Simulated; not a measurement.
# What HF and r²SCAN cost for C5H7BO

C5H7BO (SMILES BC1=CC=CC1O) has 14 atoms, and is taken here as neutral and with spin multiplicity 1. A run at the r²SCAN-D4/def2-SVP level (133 basis functions) needed 2.4 s, on 2 threads of an Intel Xeon 6975P-C (Granite Rapids). Every run below took under ten seconds.

Neighbour distances include: C–O 1.40 Å, C–C 1.34 to 1.52 Å, B–C 1.53 Å, O–H 0.96 Å. Single points, run with an electronic-structure code. Each one ran with 2 threads of an Intel Xeon 6975P-C (Granite Rapids).
- r²SCAN-D4 (def2-SVP, 133 functions; no search from other starts): 2.4 s; energy −294.35352 hartree, HOMO–LUMO gap 3.22 eV
- HF (STO-3G, 42 functions): 0.30 s; energy −289.23228 hartree

No cost ratio is given, since the runs differ in settings.

The r²SCAN-D4/def2-SVP run was launched with `dft run input.yaml --threads 2 --pin off --max-ram 5220MiB --events-out events.jsonl --progress --plain --runs-dir runs`.

Times are wall-clock times, each measured once on a host shared with other jobs, which makes it rough. The program was a development build of December 2026, and later builds may differ in speed. Unless noted, its times include a search for a lower state from other starts. The results hold for the settings shown, and need not be converged.
